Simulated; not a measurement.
# How long does CCSD(T) take for MgBNH2?

MgBNH2 has 5 atoms, and is taken here as neutral and with spin multiplicity 1. A run at the CCSD(T)/def2-TZVPP level (122 basis functions) finished in 7.5 s, on 2 threads of an Arm Neoverse V2.

Neighbour distances: Mg–N 1.89 Å, B–N 1.25 Å, Mg–H 1.69 Å, B–H 1.17 Å. Single points, computed with an electronic-structure code. Settings: def2-TZVPP (122 functions). Each one ran with 2 threads of an Arm Neoverse V2.

| Method | Energy (hartree) | Correlation energy (hartree) | HOMO–LUMO gap (eV) | Wall time | Notes |
| --- | --- | --- | --- | --- | --- |
| PBE-D4 | −280.69712 | – | – | 0.75 s |  |
| r²SCAN-D4 | −280.85504 | – | – | 1.6 s |  |
| B3LYP-D4 | −280.96847 | – | – | 0.90 s |  |
| PBE0-D4 | −280.72076 | – | 7.34 | 0.90 s |  |
| ωB97M-V | −280.89022 | – | – | 3.6 s |  |
| CCSD(T) | −280.49782 | −0.53530 | – | 7.5 s | 3 frozen orbitals |

At the same numerical settings on the same kind of machine, ωB97M-V took about 2.3 times as long as r²SCAN-D4, and CCSD(T) about 4.8 times. No ratio to r²SCAN-D4 is drawn for B3LYP-D4 or PBE0-D4, because of a very short run.

The CCSD(T) run was launched with `dft run in.yaml --threads 2 --pin off --events-out ev --progress --plain --max-ram 4352MiB`.

Times are wall-clock times, each measured once on a host shared with other jobs, which makes it rough. The times of the program are those of a development build of December 2026. Unless noted, its times include a search for a lower state from other starts. Results belong to these settings; their convergence is not shown here.
